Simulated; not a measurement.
# What LDA and r²SCAN cost for Ta32F

The system is a supercell of composition Ta32F. A run at the r²SCAN level (33 atoms, 2×2×2 k mesh) finished in 6.0 s, on one NVIDIA H100 GPU and 2 threads of an AMD EPYC 7R13 (Zen 3).

Cell: 33 atoms, edges of 9.392 Å, angles of 60°, 17.75 Å³ per atom. Single points with forces, computed with an electronic-structure code. Settings: a 2×2×2 k mesh; no spin polarisation. Each one ran with one NVIDIA H100 GPU and 2 threads of an AMD EPYC 7R13 (Zen 3).
- LDA (plane waves to 420 eV with PAW (an earlier set)): 3.8 s; no gap, largest force 0.098 eV/Å
- PBEsol (plane waves to 420 eV with PAW (an earlier set)): 8.0 s; no gap, largest force 0.029 eV/Å
- r²SCAN (plane waves to 500 eV with PAW (an earlier set)): 6.0 s; no gap, largest force 0.203 eV/Å

No ratio to LDA is drawn for r²SCAN, since the runs differ in settings.

Times are wall-clock times, each measured once on a host shared with other jobs, which makes it rough. Other jobs may have used the GPU too. The program was a development build of December 2026, and later builds may differ in speed. Results belong to these settings; their convergence is not shown here.
